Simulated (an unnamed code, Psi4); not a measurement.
What CCSD(T) cost for GaN2H5O

GaN2H5O (SMILES [NH2][Ga]([NH2])[OH]) has 9 atoms, and is taken here as neutral and with spin multiplicity 1. A run at the CCSD(T)/def2-TZVPP level (211 basis functions) finished in 84 s in the unnamed code, on 4 threads of an Arm Neoverse V2.

Neighbour distances: Ga–O 1.79 Å, Ga–N 1.81 to 1.82 Å, O–H 0.96 Å, N–H 1.01 Å. Single points, run with the unnamed code. Each one ran with 4 threads of an Arm Neoverse V2.

Method      Basis                       Energy (hartree)  Correlation energy (hartree)  HOMO–LUMO gap (eV)  Dipole (D)  Wall time  Notes
LDA         def2-TZVPP (211 functions)  −2108.27160       –                             4.62                –           0.85 s
BLYP-D4     def2-TZVPP (211 functions)  −2112.78394       –                             4.48                –           1.4 s
B97M-V      def2-TZVPP (211 functions)  −2112.33530       –                             5.10                –           6.0 s
r²SCAN-D4   def2-TZVPP (211 functions)  −2112.64613       –                             5.40                1.80        3.2 s      also forces
HSE06-D4    def2-TZVPP (211 functions)  −2112.28476       –                             6.18                –           2.1 s
PBE0-D4     def2-TZVPP (211 functions)  −2112.29457       –                             6.96                –           1.9 s
r²SCANh-D4  def2-TZVPP (211 functions)  −2112.62419       –                             6.24                –           3.4 s
B2PLYP      def2-TZVPP (211 functions)  −2112.25745       –                             –                   –           3.4 s      12 frozen orbitals
MP2         def2-QZVPP (410 functions)  −2111.33950       −1.20455                      –                   –           14 s       12 frozen orbitals
RPA@PBE     def2-TZVPP (211 functions)  −2111.41238       −1.38997                      –                   –           4.3 s      12 frozen orbitals
CCSD(T)     def2-TZVPP (211 functions)  −2111.03314       −0.94862                      –                   –           84 s       12 frozen orbitals

At the same numerical settings on the same kind of machine, B2PLYP/def2-TZVPP took about 2.4 times as long as BLYP-D4/def2-TZVPP, RPA@PBE/def2-TZVPP about 3.1 times and CCSD(T)/def2-TZVPP about 60 times. No ratio to BLYP-D4/def2-TZVPP is drawn for r²SCAN-D4/def2-TZVPP or MP2/def2-QZVPP, since the runs differ in settings.

Neighbour distances: Ga–O 1.79 Å, Ga–N 1.81 to 1.82 Å, O–H 0.96 Å, N–H 1.01 Å. Single points, computed with Psi4 1.11. Settings: density fitting. Each one ran with 2 threads of an AMD EPYC 7R43 (Zen 3).

Method     Basis                       Energy (hartree)  Correlation energy (hartree)  HOMO–LUMO gap (eV)  Dipole (D)  Notes
PBE-D4     def2-TZVPP (211 functions)  −2112.25058       –                             4.63                1.75
r²SCAN-D4  def2-TZVPP (211 functions)  −2112.64624       –                             5.41                1.79
ωB97M-V    def2-TZVPP (211 functions)  −2112.58173       –                             10.96               1.82
MP2        def2-QZVPP (410 functions)  −2111.33914       −1.20437                      –                   –           12 frozen orbitals; density fitting for correlation
CCSD(T)    def2-TZVPP (211 functions)  −2111.03364       −0.94929                      –                   –           12 frozen orbitals; density fitting for correlation

No ratio to PBE-D4/def2-TZVPP is drawn for the higher levels, since the runs differ in settings.

The CCSD(T)/def2-TZVPP (unnamed code) run was launched with:
    dft run in.yaml --threads 4 --pin off --events-out ev --progress --plain --max-ram 10444MiB

Times are wall-clock times, each measured once on a shared host, where other jobs can slow it. The unnamed code was a development build of December 2026, and later builds may differ in speed. Unless noted, its times include a search for a lower state from other starts. The results hold for the settings shown, and need not be converged.
